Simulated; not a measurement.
# The cost of calculations on BSiH4OF3

BSiH4OF3 has 10 atoms, and is taken here with a charge of +1 and with spin multiplicity 2. A run at the B3LYP/6-31G* level (102 basis functions) took 35 s, on 1 thread of an Intel Xeon 6975P-C (Granite Rapids).

Neighbour distances include: Si–O 1.71 Å, B–F 1.35 to 1.36 Å, B–O 1.70 Å, Si–H 1.47 to 1.48 Å. Single points, run with an electronic-structure code. Settings: unrestricted. Each run used 1 thread of an Intel Xeon 6975P-C (Granite Rapids).

| Method | Basis | Energy (hartree) | Wall time |
| --- | --- | --- | --- |
| HF | 3-21G (66 functions) | −685.23211 | 9.0 s |
| B3LYP | 6-31G* (102 functions) | −691.26888 | 35 s |

No ratio is drawn from the two times, since the runs differ in settings.

The B3LYP/6-31G* run was launched with `dft run job.yaml --threads 1 --pin off --max-ram 2610MiB --events-out events.jsonl --progress --plain --runs-dir runs`.

Times are wall-clock times, each measured once on a shared host, where other jobs can slow it. The program was a development build of December 2026, and later builds may differ in speed. Unless noted, its times include a search for a lower state from other starts. The results hold for the settings shown, and need not be converged.
